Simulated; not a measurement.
# Timings for C3H10GaN: PBE, CCSD(T) and more

C3H10GaN has 15 atoms, and is taken here with a charge of +1 and with spin multiplicity 2. A run at the CCSD(T)/def2-TZVPP level (312 basis functions) needed 23 s, on one NVIDIA H100 GPU and 2 threads of an AMD EPYC 7R13 (Zen 3). Every run below took under a minute.

Neighbour distances include: Ga–N 1.83 Å, Ga–C 1.97 Å, C–N 1.44 Å, N–H 1.01 Å. Single points, computed with an electronic-structure code. Settings: unrestricted. Each one ran with one NVIDIA H100 GPU and 2 threads of an AMD EPYC 7R13 (Zen 3).

| Method | Basis | Energy (hartree) | Correlation energy (hartree) | Wall time | Notes |
| --- | --- | --- | --- | --- | --- |
| PBE-D4 | def2-TZVPP (312 functions) | −2099.20309 | – | 8.5 s |  |
| r²SCAN-D4 | def2-TZVPP (312 functions) | −2099.61510 | – | 7.5 s |  |
| B3LYP-D4 | def2-TZVPP (312 functions) | −2099.80329 | – | 10 s |  |
| PBE0-D4 | def2-TZVPP (312 functions) | −2099.26840 | – | 9.5 s |  |
| ωB97M-V | def2-TZVPP (312 functions) | −2099.51812 | – | 20 s |  |
| B2PLYP | def2-TZVPP (312 functions) | −2099.19843 | – | 7.5 s | 13 frozen orbitals |
| MP2 | def2-QZVPP (617 functions) | −2098.21883 | −1.21958 | 13 s | 13 frozen orbitals |
| CCSD(T) | def2-TZVPP (312 functions) | −2097.96588 | −1.01560 | 23 s | 13 frozen orbitals |

No ratio to PBE-D4/def2-TZVPP is drawn for the higher levels, because of different settings or searches for a lower state.

The CCSD(T)/def2-TZVPP run was launched with `dft run in.yaml --threads 2 --pin off --events-out ev --progress --plain --max-ram 32768MiB --backend cuda --devices 0, --max-vram 18GiB`.

Each time is the wall time of a single run on a shared host, where other jobs can slow it. Other jobs may have used the GPU too. The times of the program are those of a development build of December 2026. Unless noted, its times include a search for a lower state from other starts. Results belong to these settings; their convergence is not shown here.
